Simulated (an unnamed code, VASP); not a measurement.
# MgRh2Al: PBE and r²SCAN

The system is a crystal of composition MgRh2Al. A relaxation of cell and atoms at the r²SCAN level (4 atoms, 14×14×14 k mesh) finished in 86 s in the unnamed code, on 1 thread of an Arm Neoverse V1.

Starting cell: 4 atoms, space group Fm-3m, edges of 4.310 Å, angles of 60°, 14.15 Å³ per atom. Relaxation of cell and atoms, run with the unnamed code. Settings: plane waves to 500 eV with PAW; a 14×14×14 k mesh; no spin polarisation. r²SCAN took 86 s on 1 thread of an Arm Neoverse V1. Result: relaxed volume 13.79 Å³/atom, no gap.

The cell is the same as at the start above. Single point, computed with VASP 6.6.1. Settings: plane waves to 600 eV with PAW (Al, Mg, Rh_pv); a 6×6×6 k mesh; no spin polarisation; PBE. Result: no gap, pressure −0.1 GPa.

The r²SCAN run was launched with `dft run input.yaml --threads 1 --pin off --max-ram 2560MiB --backend cpu --events-out ev --progress --plain --runs-dir out`.

Each time is the wall time of a single run on a host shared with other jobs, which makes it rough. The unnamed code was a development build of December 2026, and later builds may differ in speed. The results hold for the settings shown, and need not be converged.
